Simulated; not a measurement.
# Li2Br: results and run times by method

Li2Br has 3 atoms, and is taken here as neutral and with spin multiplicity 2. A run at the PBE0-D4/def2-SVPD level (65 basis functions) took 3.9 s, on 1 thread of an Intel Xeon 6975P-C (Granite Rapids). Every run below took under a minute.

No bond of normal length joins Li, Br and Li, which come within 3.29 Å. Single points with forces, computed with an electronic-structure code. Settings: unrestricted.

| Method | Basis | Energy (hartree) | Dipole (D) | Wall time | Hardware |
| --- | --- | --- | --- | --- | --- |
| PBE-D4 | def2-TZVPD (91 functions) | −2588.76856 | 5.93 | 14 s | 1 thread, Arm Neoverse V2 |
| PBE0-D4 | def2-SVPD (65 functions) | −2588.54462 | 6.32 | 3.9 s | 1 thread, Intel Xeon 6975P-C (Granite Rapids) |

No ratio is drawn from the two times, since the runs differ in hardware and settings.

The PBE0-D4/def2-SVPD run was launched with `dft run input.yaml --threads 1 --pin off --max-ram 2560MiB --backend cpu --events-out ev --progress --plain --runs-dir out`.

Times are wall-clock times, each measured once on a shared host, where other jobs can slow it. The program was a development build of December 2026, and later builds may differ in speed. Unless noted, its times include a search for a lower state from other starts. Results belong to these settings; their convergence is not shown here.
